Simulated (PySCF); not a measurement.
How long does PBE0 take for C4H5F2N2?

C4H5F2N2 (SMILES C[n+]1c[nH]c(F)c1F) has 13 atoms, and is taken here with a charge of +1 and with spin multiplicity 1. An NMR calculation at the PBE0/aug-pcSseg-1 level (253 basis functions) finished in 27 s in PySCF, on 1 thread of an Arm Neoverse V2.

Neighbour distances include: C–F 1.30 to 1.31 Å, C–N 1.33 to 1.44 Å, C–C 1.37 Å, N–H 1.02 Å. NMR calculations, computed with PySCF 2.14.0 (with in-house routines). Settings: density fitting. Hardware for each run: 1 thread of an Arm Neoverse V2.

Method  Basis                          Mean C shielding (ppm)  Mean H shielding (ppm)  HOMO–LUMO gap (eV)  Wall time
BP86    6-311+G(2d,p) (246 functions)  78.3                    26.26                   4.43                26 s
PBE0    aug-pcSseg-1 (253 functions)   76.5                    25.69                   6.53                27 s

No ratio is drawn from the two times, since the runs differ in settings.

Times are wall-clock times, each measured once on a shared host, where other jobs can slow it. Results belong to these settings; their convergence is not shown here.
